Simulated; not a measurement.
# What r²SCAN and CCSD(T) cost for CH4LiSi

CH4LiSi (SMILES [Li][CH2][SiH2+]) has 7 atoms, and is taken here with a charge of +1 and with spin multiplicity 1. A run at the CCSD(T)/def2-TZVPP level (148 basis functions) took 6.6 s, on 2 threads of an Arm Neoverse V2.

Neighbour distances: Si–C 1.72 Å, Li–C 2.13 Å, Si–H 1.47 Å, C–H 1.09 Å. Single points, run with an electronic-structure code. Each one ran with 2 threads of an Arm Neoverse V2.

| Method | Basis | Energy (hartree) | Correlation energy (hartree) | HOMO–LUMO gap (eV) | Wall time | Notes |
| --- | --- | --- | --- | --- | --- | --- |
| PBE0 | def2-TZVPD (133 functions) | −337.09838 | – | 5.85 | 1.6 s | also forces |
| CCSD(T) | def2-TZVPP (148 functions) | −336.74268 | −0.37017 | – | 6.6 s | 6 frozen orbitals |

No ratio is drawn from the two times, since the runs differ in settings.

Another geometry was used too. Neighbour distances: Si–C 1.80 Å, Li–C 2.08 Å, Si–H 1.46 Å, C–H 1.09 Å. Single point, computed with an electronic-structure code. Settings: def2-SVP (61 functions); no search from other starts. r²SCAN-D4 took 0.85 s on 2 threads of an Arm Neoverse V2. Result: energy −337.07814 hartree.

The CCSD(T)/def2-TZVPP run was launched with `dft run input.yaml --threads 2 --pin off --max-ram 4350MiB --events-out events.jsonl --progress --plain --runs-dir runs`.

Each time is the wall time of a single run on a host shared with other jobs, which makes it rough. The times of the program are those of a development build of December 2026. Unless noted, its times include a search for a lower state from other starts. The results hold for the settings shown, and need not be converged.
